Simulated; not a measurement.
# What PBE and PBE0 cost for B10P10

B10P10 has 20 atoms, and is taken here with a charge of +1 and with spin multiplicity 2. A run at the PBE0-D4/def2-TZVP level (680 basis functions) finished in 5.5 s, on one NVIDIA H100 GPU and 2 threads of an AMD EPYC 7R13 (Zen 3), building on an earlier run.

Neighbour distances: P–P 2.29 to 2.37 Å, B–P 1.85 to 2.23 Å, B–B 1.62 to 2.05 Å. Single points, run with an electronic-structure code. Settings: def2-TZVP (680 functions); unrestricted; no search from other starts; density fitting; started from an earlier run. Each run used one NVIDIA H100 GPU and 2 threads of an AMD EPYC 7R13 (Zen 3).

| Method | Energy (hartree) | Wall time |
| --- | --- | --- |
| PBE-D4 | −3660.22780 | 4.4 s |
| PBE0-D4 | −3660.50978 | 5.5 s |

No cost ratio is given, because of a start from an earlier run.

The PBE0-D4 run was launched with `dft run in.yaml --threads 2 --pin off --events-out ev --progress --plain --max-ram 22528MiB --backend cuda --devices 0, --max-vram 18GiB`.

Times are wall-clock times, each measured once on a host shared with other jobs, which makes it rough. Other jobs may have used the GPU too. The times of the program are those of a development build of December 2026. The results hold for the settings shown, and need not be converged.
